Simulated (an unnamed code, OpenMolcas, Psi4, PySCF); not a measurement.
# SiH4O4 at 17 levels of theory: results, times and hardware

SiH4O4 has 9 atoms, and is taken here with a charge of +1 and with spin multiplicity 2. A run at the CCSD(T)/def2-SVP level (94 basis functions) needed 2.5 min in the unnamed code, on 1 thread of an Intel Xeon 6975P-C (Granite Rapids).

Neighbour distances: Si–O 1.63 Å, O–H 0.96 Å. Single points, run with the unnamed code. Settings: def2-SVP (94 functions); unrestricted. Each run used 1 thread of an Intel Xeon 6975P-C (Granite Rapids).

| Method | Energy (hartree) | Correlation energy (hartree) | Wall time | Notes |
| --- | --- | --- | --- | --- |
| PBE | −591.80827 | – | 22 s |  |
| revPBE | −592.10875 | – | 20 s |  |
| r²SCAN | −592.09686 | – | 43 s |  |
| HF | −590.18216 | – | 11 s |  |
| HSE06 | −591.79346 | – | 23 s |  |
| PBE0 | −591.81164 | – | 15 s |  |
| ωB97M-V | −592.13246 | – | 93 s |  |
| B2PLYP | −591.85777 | – | 33 s | 9 frozen orbitals |
| MP2 | −590.97119 | −0.78903 | 13 s | 9 frozen orbitals |
| RPA@PBE | −591.40256 | −1.31847 | 36 s | 9 frozen orbitals |
| CCSD(T) | −591.03149 | −0.84934 | 2.5 min | 9 frozen orbitals |

No ratio to PBE is drawn for the higher levels, because of different settings or searches for a lower state. MP2 gives 93 % of the correlation energy of CCSD(T). The T1 diagnostic reaches 0.074, so coupled cluster is less dependable here than usual.

The geometry is the same as above. Single points, computed with Psi4 1.11. Settings: def2-SVP (94 functions); unrestricted.

| Method | Energy (hartree) | Correlation energy (hartree) | Notes |
| --- | --- | --- | --- |
| BLYP | −592.22126 | – |  |
| r²SCAN | −592.09685 | – | also forces |
| HF | −590.16539 | – | also forces |
| B3LYP | −592.27084 | – | also forces |
| DSD-PBEP86 | −591.39901 | – | 9 frozen orbitals; density fitting for correlation |
| MP2 | −590.98152 | −0.81613 | 9 frozen orbitals |
| MP3 | −590.99334 | −0.82795 | 9 frozen orbitals |
| CCSD | −591.01240 | −0.84701 | 9 frozen orbitals |

MP2 gives 96 % of the correlation energy of CCSD.

The geometry is the same as above. Single points, computed with PySCF 2.14.0. Settings: def2-SVP (94 functions); unrestricted. Hardware for each run: 1 thread of an Arm Neoverse V2.

| Method | Energy (hartree) | Notes |
| --- | --- | --- |
| BLYP | −592.22126 |  |
| M06-L | −592.22484 |  |
| B3LYP | −592.27084 |  |
| B2PLYP | −591.86579 | 9 frozen orbitals |

The geometry is the same as above. Single points, computed with OpenMolcas 26.06. Settings: def2-SVP (94 functions); unrestricted. Hardware for each run: 1 thread of an Intel Xeon Platinum 8259CL (Cascade Lake).

| Method | Energy (hartree) |
| --- | --- |
| PBE | −591.80828 |
| r²SCAN | −592.09685 |
| HF | −590.16539 |
| B3LYP | −592.27084 |

The CCSD(T) run was launched with `dft run in.yaml --threads 1 --pin off --max-ram 3480MiB --events-out events.jsonl --progress --plain --runs-dir runs`.

Times are wall-clock times, each measured once on a host shared with other jobs, which makes it rough. The times of the unnamed code are those of a development build of December 2026. Unless noted, its times include a search for a lower state from other starts. The results hold for the settings shown, and need not be converged.
